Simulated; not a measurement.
# Mg2H at 10 levels of theory: results, times and hardware

Mg2H has 3 atoms, and is taken here with a charge of +1 and with spin multiplicity 3, which need not be its ground state. A run at the CCSD(T)/def2-QZVPP level (156 basis functions) needed 6.0 s, on 4 threads of an Arm Neoverse V2. Every run below took under a minute.

Neighbour distances: Mg–Mg 3.05 Å, Mg–H 1.74 Å. Single points, computed with an electronic-structure code. Settings: def2-QZVPP (156 functions); unrestricted.

| Method | Energy (hartree) | Correlation energy (hartree) | Wall time | Hardware | Notes |
| --- | --- | --- | --- | --- | --- |
| BLYP | −400.45366 | – | 5.5 s | 1 thread, Arm Neoverse V2 |  |
| PBE | −400.18813 | – | 4.8 s | 1 thread, Arm Neoverse V2 |  |
| B97M-V | −400.34920 | – | 18 s | 1 thread, Arm Neoverse V2 |  |
| r²SCAN | −400.38319 | – | 9.5 s | 1 thread, Arm Neoverse V2 |  |
| HF | −399.53059 | – | 3.3 s | 1 thread, Arm Neoverse V2 |  |
| B3LYP | −400.47982 | – | 4.3 s | 1 thread, Arm Neoverse V2 |  |
| PBE0 | −400.22397 | – | 4.2 s | 1 thread, Arm Neoverse V2 |  |
| ωB97M-V | −400.39425 | – | 14 s | 1 thread, Arm Neoverse V2 |  |
| B2PLYP | −400.20455 | – | 7.0 s | 1 thread, Arm Neoverse V2 | 10 frozen orbitals |
| CCSD(T) | −399.57719 | −0.04659 | 6.0 s | 4 threads, Arm Neoverse V2 | 10 frozen orbitals |

No ratio to PBE is drawn for the higher levels, because of different hardware or searches for a lower state.

The CCSD(T) run was launched with `dft run in.yaml --threads 4 --pin off --events-out ev --progress --plain --max-ram 9574MiB`.

Each time is the wall time of a single run on a host shared with other jobs, which makes it rough. The program was a development build of December 2026, and later builds may differ in speed. Unless noted, its times include a search for a lower state from other starts. The results hold for the settings shown, and need not be converged.
